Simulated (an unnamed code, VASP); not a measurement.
# How long does r²SCAN take for SbAsSe4?

The system is a crystal of composition SbAsSe4. A relaxation of cell and atoms at the r²SCAN+rVV10 level (6 atoms, 6×6×6 k mesh) finished in 7.3 min in the unnamed code, on 2 threads of an Intel Xeon 6975P-C (Granite Rapids).

Starting cell: 6 atoms, space group I222, edges of 5.820 Å, angles of 102.5°, 124.5° and 102.5°, 23.97 Å³ per atom. Relaxation of cell and atoms, computed with the unnamed code. Further output: fields on a grid. Settings: plane waves to 500 eV with PAW; a 6×6×6 k mesh; no spin polarisation. r²SCAN+rVV10 took 7.3 min on 2 threads of an Intel Xeon 6975P-C (Granite Rapids). Result: relaxed volume 28.72 Å³/atom, gap 0.58 eV.

The cell is the same as at the start above. Single point with forces and stress, computed with VASP 6.6.1. Settings: plane waves to 500 eV with PAW (As, Sb, Se); a 6×6×6 k mesh; no spin polarisation; PBEsol. Result: no gap, pressure 0.1 GPa, largest force 0.027 eV/Å.

The r²SCAN+rVV10 run was launched with `dft run input.yaml --threads 2 --pin off --max-ram 2211MiB --backend cpu --events-out ev --progress --plain --runs-dir out`.

Each time is the wall time of a single run on a shared host, where other jobs can slow it. The unnamed code was a development build of December 2026, and later builds may differ in speed. Gaps are read on the k mesh, which can miss the band edges. The results hold for the settings shown, and need not be converged.
